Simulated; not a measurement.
# How long does CCSD(T) take for BSiNH7?

BSiNH7 has 10 atoms, and is taken here with a charge of +1 and with spin multiplicity 1. A run at the CCSD(T)/def2-TZVPP level (202 basis functions) finished in 46 s, on 2 threads of an Arm Neoverse V2. Every run below took under a minute.

Neighbour distances include: Si–N 1.65 Å, B–Si 1.97 Å, Si–H 1.47 Å, N–H 1.01 Å. Single points, run with an electronic-structure code. Settings: def2-TZVPP (202 functions). Each run used 2 threads of an Arm Neoverse V2.

| Method | Energy (hartree) | Correlation energy (hartree) | HOMO–LUMO gap (eV) | Wall time | Notes |
| --- | --- | --- | --- | --- | --- |
| PBE-D4 | −372.78578 | – | – | 2.1 s |  |
| r²SCAN-D4 | −372.97200 | – | – | 4.2 s |  |
| B3LYP-D4 | −373.09074 | – | – | 2.6 s |  |
| PBE0-D4 | −372.82598 | – | 7.33 | 2.7 s |  |
| ωB97M-V | −372.97142 | – | – | 9.0 s |  |
| CCSD(T) | −372.41691 | −0.52270 | – | 46 s | 7 frozen orbitals |

On like hardware and at like settings, r²SCAN-D4 took about 2.0 times as long as PBE-D4, ωB97M-V about 4.3 times and CCSD(T) about 22 times.

The CCSD(T) run was launched with `dft run in.yaml --threads 2 --pin off --events-out ev --progress --plain --max-ram 4352MiB`.

Each time is the wall time of a single run on a shared host, where other jobs can slow it. The program was a development build of December 2026, and later builds may differ in speed. Unless noted, its times include a search for a lower state from other starts. The results hold for the settings shown, and need not be converged.
